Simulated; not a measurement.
Timings for CH6CuPSe: PBE, CCSD(T) and more

CH6CuPSe has 10 atoms, and is taken here as neutral and with spin multiplicity 1. A run at the CCSD(T)/def2-TZVP level (197 basis functions) finished in 60 s, on 4 threads of an Intel Xeon Platinum 8259CL (Cascade Lake), building on an earlier run. Every run below took under five minutes.

Neighbour distances include: Cu–Se 2.24 Å, Cu–P 2.16 Å, C–Se 1.98 Å, P–H 1.42 Å. Single points, computed with an electronic-structure code. Settings: no search from other starts. Each one ran with 4 threads of an Intel Xeon Platinum 8259CL (Cascade Lake).

Method        Basis                      Energy (hartree)  Correlation energy (hartree)  HOMO–LUMO gap (eV)  Wall time  Notes
PBE-D4        def2-TZVP (197 functions)  −4424.40684       –                             2.53                2.1 s      started from an earlier run
r²SCAN-D4     def2-TZVP (197 functions)  −4425.14776       –                             2.89                3.5 s      started from an earlier run
HF            6-31G (88 functions)       −4420.12974       –                             9.09                1.1 s
CAM-B3LYP-D4  def2-TZVP (197 functions)  −4425.43151       –                             6.49                4.0 s      started from an earlier run
LC-ωPBE       def2-TZVP (197 functions)  −4424.55592       –                             8.90                2.9 s      started from an earlier run
ωB97M-V       def2-TZVP (197 functions)  −4424.92899       –                             8.14                9.5 s      started from an earlier run
PBE-QIDH      def2-TZVP (197 functions)  −4423.80811       –                             –                   6.0 s      24 frozen orbitals; started from an earlier run
RPA@PBE       def2-TZVP (197 functions)  −4422.39286       −1.56216                      –                   4.1 s      24 frozen orbitals; started from an earlier run
CCSD(T)       def2-TZVP (197 functions)  −4422.00991       −1.08430                      –                   60 s       24 frozen orbitals; started from an earlier run

No ratio to PBE-D4/def2-TZVP is drawn for the higher levels, because of a start from an earlier run.

The CCSD(T)/def2-TZVP run was launched with:
    dft run in.yaml --threads 4 --pin off --events-out ev --progress --plain --max-ram 3916MiB

Times are wall-clock times, each measured once on a host shared with other jobs, which makes it rough. The program was a development build of December 2026, and later builds may differ in speed. Results belong to these settings; their convergence is not shown here.
